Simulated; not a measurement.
# How long does CCSD(T) take for RuPt2?

RuPt2 has 3 atoms, and is taken here as neutral and with spin multiplicity 1. A run at the CCSD(T)/def2-TZVPD level (126 basis functions) finished in 34 s, on 4 threads of an Intel Xeon 6975P-C (Granite Rapids), building on an earlier run.

Neighbour distances: Pt–Pt 2.62 Å, Ru–Pt 2.38 Å. Single points, run with an electronic-structure code. Settings: core potential. Each one ran with 4 threads of an Intel Xeon 6975P-C (Granite Rapids).

| Method | Basis | Energy (hartree) | Correlation energy (hartree) | HOMO–LUMO gap (eV) | Dipole (D) | Wall time | Notes |
| --- | --- | --- | --- | --- | --- | --- | --- |
| PBE-D4 | def2-TZVPD (126 functions) | −333.65191 | – | – | – | 2.4 s | no search from other starts; started from an earlier run |
| r²SCAN-D4 | def2-TZVPD (126 functions) | −333.64663 | – | 0.02 | – | 4.6 s | no search from other starts; started from an earlier run |
| HSE06 | def2-SVP (95 functions) | −333.41781 | – | – | 1.90 | 20 s | also forces |
| PBE0-D4 | def2-TZVPD (126 functions) | −333.46194 | – | 2.09 | – | 26 s |  |
| CCSD(T) | def2-TZVPD (126 functions) | −332.13625 | −1.32455 | – | – | 34 s | no frozen orbitals; no search from other starts; started from an earlier run |

No ratio to PBE-D4/def2-TZVPD is drawn for the higher levels, because of different settings or a start from an earlier run. The T1 diagnostic reaches 0.050, so coupled cluster is less dependable here than usual.

The CCSD(T)/def2-TZVPD run was launched with `dft run in.yaml --threads 4 --pin off --events-out ev --progress --plain --max-ram 3916MiB`.

Each time is the wall time of a single run on a host shared with other jobs, which makes it rough. The times of the program are those of a development build of December 2026. Unless noted, its times include a search for a lower state from other starts. The results hold for the settings shown, and need not be converged.
